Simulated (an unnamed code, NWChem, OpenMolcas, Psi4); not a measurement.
# What PBE and CCSD(T) cost for SnH2O2

SnH2O2 has 5 atoms, and is taken here with a charge of +1 and with spin multiplicity 2. A run at the CCSD(T)/def2-SVP level (64 basis functions) finished in 44 s in the unnamed code, on 1 thread of an Arm Neoverse V1.

Neighbour distances: Sn–O 1.97 to 1.99 Å, O–H 0.96 Å. Single points, computed with the unnamed code. Settings: def2-SVP (64 functions); unrestricted; core potential. Each run used 1 thread of an Arm Neoverse V1.

| Method | Energy (hartree) | Correlation energy (hartree) | Wall time | Notes |
| --- | --- | --- | --- | --- |
| BLYP | −365.46159 | – | 9.0 s |  |
| PBE | −365.37061 | – | 9.3 s |  |
| r²SCAN | −365.52749 | – | 20 s |  |
| HF | −363.82349 | – | 8.7 s |  |
| HSE06 | −365.35460 | – | 14 s |  |
| PBE0 | −365.36189 | – | 15 s |  |
| ωB97M-V | −365.41806 | – | 1.9 min |  |
| B2PLYP | −365.11718 | – | 19 s | 6 frozen orbitals |
| MP2 | −364.26889 | −0.44540 | 9.3 s | 6 frozen orbitals |
| RPA@PBE | −364.49906 | −0.73632 | 21 s | 6 frozen orbitals |
| CCSD(T) | −364.31011 | −0.48662 | 44 s | 6 frozen orbitals |

No ratio to PBE is drawn for the higher levels, because of different settings or searches for a lower state. MP2 gives 92 % of the correlation energy of CCSD(T).

The geometry is the same as above. Single points, run with OpenMolcas 26.06. Settings: def2-SVP (64 functions); core potential. Each run used 1 thread of an Intel Xeon Platinum 8488C (Sapphire Rapids).

| Method | Energy (hartree) | Notes |
| --- | --- | --- |
| PBE | −365.37061 | unrestricted |
| r²SCAN | −365.52742 | unrestricted |
| HF | −363.82349 | unrestricted |
| B3LYP | −365.59070 | unrestricted |
| CCSD(T) | −364.31071 | 6 frozen orbitals; restricted open-shell |

The geometry is the same as above. Single points, run with Psi4 1.11. Settings: def2-SVP (64 functions); unrestricted; core potential. Each one ran with 1 thread of an Intel Xeon Platinum 8259CL (Cascade Lake).

| Method | Energy (hartree) | Correlation energy (hartree) | Notes |
| --- | --- | --- | --- |
| SVWN5 | −364.11144 | – |  |
| HF | −363.82349 | – | also forces |
| MP2 | −364.26890 | −0.44540 | 6 frozen orbitals |
| CCSD(T) | −364.31011 | −0.48662 | 6 frozen orbitals |

MP2 gives 92 % of the correlation energy of CCSD(T). The T1 diagnostic reaches 0.059, so coupled cluster is less dependable here than usual.

The geometry is the same as above. Single points, run with NWChem 7.3.0. Settings: unrestricted.

| Method | Basis | Energy (hartree) | Correlation energy (hartree) | Hardware | Notes |
| --- | --- | --- | --- | --- | --- |
| HF | def2-SVP (64 functions) | −363.82349 | – | 1 thread, Intel Xeon at 2.3 GHz | core potential |
| PBE0 | def2-SVP (64 functions) | −365.36189 | – | 1 thread, Intel Xeon at 2.3 GHz | core potential |
| MP2 | def2-SVP (64 functions) | −364.26890 | −0.44540 | 1 thread, Intel Xeon at 2.3 GHz | 6 frozen orbitals; core potential |
| CCSD | DGauss-DZVP (68 functions) | −6173.19841 | −0.43786 | 1 thread, AMD EPYC 9R45 (Zen 5) | 20 frozen orbitals |

No ratio to HF/def2-SVP is drawn for PBE0/def2-SVP, MP2/def2-SVP or CCSD/DGauss-DZVP, since the runs differ in hardware or settings.

The CCSD(T)/def2-SVP (unnamed code) run was launched with `dft run input.yaml --threads 1 --pin off --max-ram 3480MiB --events-out events.jsonl --progress --plain --runs-dir runs`.

Each time is the wall time of a single run on a host shared with other jobs, which makes it rough. The unnamed code was a development build of December 2026, and later builds may differ in speed. Unless noted, its times include a search for a lower state from other starts. The results hold for the settings shown, and need not be converged.
